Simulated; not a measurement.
# The cost of calculations on CrS2F2

CrS2F2 has 5 atoms, and is taken here as neutral and with spin multiplicity 3, which need not be its ground state. A run at the PBE0-D4/def2-TZVP level (181 basis functions) took 17 s, on 4 threads of an Arm Neoverse V1. Every run below took under a minute.

Neighbour distances: Cr–S 1.98 Å, Cr–F 1.69 Å. Single points, run with an electronic-structure code. Settings: def2-TZVP (181 functions); unrestricted; no search from other starts. Each one ran with 4 threads of an Arm Neoverse V1.

| Method | Energy (hartree) | Wall time | Notes |
| --- | --- | --- | --- |
| PBE-D4 | −2040.03410 | 4.9 s | started from an earlier run |
| r²SCAN-D4 | −2040.60516 | 25 s | started from an earlier run |
| PBE0-D4 | −2040.03135 | 17 s |  |

No ratio to PBE-D4 is drawn for r²SCAN-D4 or PBE0-D4, because of different settings or a start from an earlier run.

The PBE0-D4 run was launched with `dft run in.yaml --threads 4 --pin off --events-out ev --progress --plain --max-ram 3916MiB`.

Times are wall-clock times, each measured once on a shared host, where other jobs can slow it. The program was a development build of December 2026, and later builds may differ in speed. The results hold for the settings shown, and need not be converged.
